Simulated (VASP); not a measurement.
What PBE and r²SCAN cost for TaCuAl

The system is a crystal of composition TaCuAl. A run at the r²SCAN level (6 atoms, 8×8×8 k mesh) needed 25 min in VASP, with 1 MPI rank on an Intel Xeon (Emerald Rapids).

Cell: 6 atoms, space group Cmmm, edges of 5.298, 5.298 and 4.913 Å, angles of 90°, 90° and 119.8°, 19.94 Å³ per atom. Single points with forces and stress, computed with VASP 6.6.1. Settings: an 8×8×8 k mesh; no spin polarisation.

Method  Basis                        Gap (eV)  Pressure (GPa)  Wall time  Hardware                                 Notes
PBE     PAW (Al, Cu, Ta_pv), 600 eV  none      0.1             8.3 min    1 MPI rank, AMD EPYC (Zen 5)
r²SCAN  PAW (Al, Cu, Ta_pv), 660 eV  none      −2.4            25 min     1 MPI rank, Intel Xeon (Emerald Rapids)  also fields on a grid

No ratio is drawn from the two times, since the runs differ in hardware and settings. The time of r²SCAN includes a first step with PBE, which took 5.8 min.

Each step of the r²SCAN run was launched with:
    mpirun -np 1 vasp_std > vasp.out

Times are wall-clock times, each measured once on a host shared with other jobs, which makes it rough. The results hold for the settings shown, and need not be converged.
